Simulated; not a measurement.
# Timings for C2H4FSi: PBE, CCSD(T) and more

C2H4FSi has 8 atoms, and is taken here with a charge of +1 and with spin multiplicity 1. A run at the CCSD(T)/def2-TZVPP level (191 basis functions) finished in 40 s, on 2 threads of an AMD EPYC 7B13 (Zen 3). Every run below took under a minute.

Neighbour distances include: Si–F 1.99 Å, Si–C 1.75 Å, C–C 1.29 Å, Si–H 1.48 Å. Single points, computed with an electronic-structure code. Settings: def2-TZVPP (191 functions). Each run used 2 threads of an AMD EPYC 7B13 (Zen 3).
- PBE-D4: 1.5 s; energy −467.30217 hartree
- r²SCAN-D4: 2.7 s; energy −467.52602 hartree
- B3LYP-D4: 2.1 s; energy −467.67677 hartree
- PBE0-D4: 2.0 s; energy −467.32599 hartree, HOMO–LUMO gap 4.28 eV
- ωB97M-V: 6.5 s; energy −467.55710 hartree
- CCSD(T) (8 frozen orbitals): 40 s; energy −466.87225 hartree, correlation energy −0.73435 hartree

At the same numerical settings on the same kind of machine, r²SCAN-D4 took about 1.8 times as long as PBE-D4, ωB97M-V about 4.5 times and CCSD(T) about 27 times.

The CCSD(T) run was launched with `dft run in.yaml --threads 2 --pin off --events-out ev --progress --plain --max-ram 4352MiB`.

Times are wall-clock times, each measured once on a shared host, where other jobs can slow it. The program was a development build of December 2026, and later builds may differ in speed. Unless noted, its times include a search for a lower state from other starts. The results hold for the settings shown, and need not be converged.
